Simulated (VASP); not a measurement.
# What PBE and HSE06 cost for RaS

The system is a crystal of composition RaS. A run at the HSE06 level (2 atoms, 4×4×4 k mesh) finished in 4.5 min in VASP, with 1 MPI rank on an AMD EPYC (Zen 5).

Cell: 2 atoms, space group Fm-3m, edges of 4.685 Å, angles of 60°, 36.35 Å³ per atom. Single points, computed with VASP 6.6.1. Settings: no spin polarisation. Each one ran with 1 MPI rank on an AMD EPYC (Zen 5).

| Method | Basis | k mesh | Gap (eV) | Pressure (GPa) | Wall time | Notes |
| --- | --- | --- | --- | --- | --- | --- |
| PBE | PAW (Ra_sv, S), 500 eV | 6×6×6 | 2.44 | 0.0 | 24 s | also fields on a grid |
| r²SCAN | PAW (Ra_sv, S), 550 eV | 6×6×6 | 2.79 | −0.1 | 78 s |  |
| HSE06 | PAW (Ra_sv, S), 400 eV | 4×4×4 | 3.35 | −0.6 | 4.5 min |  |

No ratio to PBE is drawn for r²SCAN or HSE06, since the runs differ in settings. The times of r²SCAN and HSE06 include a first step with PBE, which took 17 s and 7.9 s.

Each step of the HSE06 run was launched with `mpirun -np 1 vasp_std > vasp.out`.

Each time is the wall time of a single run on a host shared with other jobs, which makes it rough. Gaps are read on the k mesh, which can miss the band edges. The results hold for the settings shown, and need not be converged.
